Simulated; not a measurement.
# The cost of calculations on GeSiH6S

GeSiH6S (SMILES [SiH3][GeH2][SH]) has 9 atoms, and is taken here as neutral and with spin multiplicity 3, which need not be its ground state. A run at the ωB97M-V/def2-TZVPP level (216 basis functions) finished in 81 s, on 2 threads of an Intel Xeon Platinum 8259CL (Cascade Lake). Every run below took under five minutes.

Neighbour distances include: Ge–S 2.23 Å, Ge–Si 2.38 Å, Ge–H 1.54 Å, S–H 1.34 Å. Single point with forces, computed with an electronic-structure code. Settings: def2-TZVPP (216 functions); restricted open-shell. ωB97M-V took 81 s on 2 threads of an Intel Xeon Platinum 8259CL (Cascade Lake). Result: energy −2767.95162 hartree, dipole 2.90 D.

Another geometry was used too. Neighbour distances include: Ge–S 2.22 Å, Ge–Si 2.36 Å, Ge–H 1.51 to 1.53 Å, S–H 1.33 Å. Single point, run with an electronic-structure code. Settings: def2-SVP (98 functions); unrestricted; no search from other starts. r²SCAN-D4 took 3.6 s on 2 threads of an Arm Neoverse V2. Result: energy −2767.58484 hartree.

The ωB97M-V/def2-TZVPP run was launched with `dft run in.yaml --threads 2 --pin off --events-out ev --progress --plain --max-ram 4352MiB`.

Each time is the wall time of a single run on a shared host, where other jobs can slow it. The times of the program are those of a development build of December 2026. Unless noted, its times include a search for a lower state from other starts. The results hold for the settings shown, and need not be converged.
